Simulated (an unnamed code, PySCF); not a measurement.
C3H12Si2 at 3 levels of theory: results, times and hardware

C3H12Si2 (SMILES CC(C)[SiH2][SiH3]) has 17 atoms, and is taken here as neutral and with spin multiplicity 1.

Neighbour distances include: Si–Si 2.31 Å, Si–C 1.92 Å, C–C 1.53 Å, Si–H 1.46 to 1.47 Å. Single points, computed with the unnamed code. Each run used 2 threads of an AMD EPYC 9R45 (Zen 5).

Method     Basis                     Energy (hartree)  Wall time  Notes
r²SCAN-D4  def2-SVP (138 functions)  −700.11417        1.4 s      no search from other starts
HF         STO-3G (45 functions)     −690.44708        0.16 s

No cost ratio is given, since the runs differ in settings.

Another geometry was used too. Neighbour distances include: Si–Si 2.35 Å, Si–C 1.90 Å, C–C 1.53 Å, Si–H 1.50 Å. NMR calculation, computed with PySCF 2.14.0 (with in-house routines). Settings: pcSseg-2 (362 functions); density fitting; ωB97X-D. Result: mean C shielding 165.8 ppm, mean H shielding 29.17 ppm, HOMO–LUMO gap 11.35 eV.

The r²SCAN-D4/def2-SVP run was launched with:
    dft run input.yaml --threads 2 --pin off --max-ram 4350MiB --events-out events.jsonl --progress --plain --runs-dir runs

Each time is the wall time of a single run on a host shared with other jobs, which makes it rough. The times of the unnamed code are those of a development build of December 2026. Unless noted, its times include a search for a lower state from other starts. Results belong to these settings; their convergence is not shown here.
